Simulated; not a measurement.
# C5H8O: results and run times by method

C5H8O (SMILES C=C1OC1(C)C) has 14 atoms, and is taken here as neutral and with spin multiplicity 1. A run at the CCSD(T)/def2-TZVPP level (298 basis functions) took 21 min, on 4 threads of an Arm Neoverse V1.

Neighbour distances: C–O 1.34 to 1.48 Å, C–C 1.32 to 1.50 Å, C–H 1.08 to 1.09 Å. Single points, run with an electronic-structure code. Hardware for each run: 4 threads of an Arm Neoverse V1.

| Method | Basis | Energy (hartree) | Correlation energy (hartree) | HOMO–LUMO gap (eV) | Dipole (D) | Wall time | Notes |
| --- | --- | --- | --- | --- | --- | --- | --- |
| PBE-D4 | def2-TZVPP (298 functions) | −270.28183 | – | 5.46 | 1.96 | 3.6 s | also forces |
| r²SCAN-D4 | def2-TZVPP (298 functions) | −270.46067 | – | 5.95 | 2.05 | 6.5 s | also forces |
| B3LYP-D4 | def2-TZVPP (298 functions) | −270.63714 | – | 7.25 | 2.08 | 6.5 s | also forces |
| PBE0-D4 | def2-TZVPP (298 functions) | −270.30290 | – | 7.73 | – | 4.1 s |  |
| ωB97X-V | def2-TZVPP (298 functions) | −270.53361 | – | 12.14 | – | 10 s |  |
| B2PLYP | def2-TZVPP (298 functions) | −270.38104 | – | – | – | 8.5 s | 6 frozen orbitals |
| MP2 | def2-QZVPP (582 functions) | −270.04423 | −1.13639 | – | – | 46 s | 6 frozen orbitals |
| CCSD(T) | def2-TZVPP (298 functions) | −270.04937 | −1.15373 | – | – | 21 min | 6 frozen orbitals |

With matching settings and hardware, r²SCAN-D4/def2-TZVPP took about 1.8 times as long as PBE-D4/def2-TZVPP, and B3LYP-D4/def2-TZVPP about 1.8 times. No ratio to PBE-D4/def2-TZVPP is drawn for the other higher levels, since the runs differ in settings.

The CCSD(T)/def2-TZVPP run was launched with `dft run in.yaml --threads 4 --pin off --events-out ev --progress --plain --max-ram 10444MiB`.

Times are wall-clock times, each measured once on a host shared with other jobs, which makes it rough. The program was a development build of December 2026, and later builds may differ in speed. Unless noted, its times include a search for a lower state from other starts. Results belong to these settings; their convergence is not shown here.
